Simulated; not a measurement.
# Hf31O64 at 3 levels of theory: results, times and hardware

The system is a supercell of composition Hf31O64 with a charge of −3 per cell. A run at the HSE06 level (95 atoms, 1×1×1 k mesh) needed 34 s, on one NVIDIA H100 GPU and 4 threads of an AMD EPYC 7R13 (Zen 3).

Cell: 95 atoms, edges of 10.323, 10.425 and 10.705 Å, angles of 90°, 99.7° and 90°, 11.96 Å³ per atom. Single points with forces, computed with an electronic-structure code. Settings: spin-polarised; total moment held. Hardware for each run: one NVIDIA H100 GPU and 4 threads of an AMD EPYC 7R13 (Zen 3).
- PBE (plane waves to 420 eV with PAW (an earlier set); 1×1×1 shifted mesh): 5.9 s; gap 0.41 eV, largest force 0.038 eV/Å, net moment 1.00 μB
- r²SCAN (plane waves to 500 eV with PAW (an earlier set); 1×1×1 mesh): 5.2 s; gap 0.87 eV, largest force 0.475 eV/Å, net moment 1.00 μB
- HSE06 (plane waves to 420 eV with PAW (an earlier set); 1×1×1 mesh): 34 s; gap 2.08 eV, largest force 0.848 eV/Å, net moment 1.00 μB

No ratio to PBE is drawn for r²SCAN or HSE06, since the runs differ in settings.

Times are wall-clock times, each measured once on a host shared with other jobs, which makes it rough. Other jobs may have used the GPU too. The program was a development build of December 2026, and later builds may differ in speed. With spin, its times can include a search for a lower state. Gaps lie between the cell's highest filled and lowest empty level on the k mesh. Results belong to these settings; their convergence is not shown here.
